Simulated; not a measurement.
# C2H9BO2: results and run times by method

C2H9BO2 (SMILES OCC[BH2-][OH2+]) has 14 atoms, and is taken here as neutral and with spin multiplicity 3, which need not be its ground state. A run at the PBE0/def2-SVPD level (178 basis functions) needed 14 s, on 2 threads of an Intel Xeon 6975P-C (Granite Rapids). Every run below took under a minute.

Neighbour distances include: C–O 1.44 Å, B–O 1.65 Å, C–C 1.51 Å, B–C 1.62 Å. Single point, run with an electronic-structure code. Settings: def2-SVPD (178 functions); unrestricted. PBE0 took 14 s on 2 threads of an Intel Xeon 6975P-C (Granite Rapids). Result: energy −256.21823 hartree.

Another geometry was used too. Neighbour distances include: C–O 1.44 Å, B–O 1.65 Å, C–C 1.53 Å, B–C 1.64 Å. Single point, computed with an electronic-structure code. Settings: def2-SVP (115 functions); unrestricted; no search from other starts. r²SCAN-D4 took 2.2 s on 2 threads of an Intel Xeon 6975P-C (Granite Rapids). Result: energy −256.33030 hartree.

The PBE0/def2-SVPD run was launched with `dft run input.yaml --threads 2 --pin off --max-ram 5220MiB --events-out events.jsonl --progress --plain --runs-dir runs`.

Times are wall-clock times, each measured once on a host shared with other jobs, which makes it rough. The program was a development build of December 2026, and later builds may differ in speed. Unless noted, its times include a search for a lower state from other starts. Results belong to these settings; their convergence is not shown here.
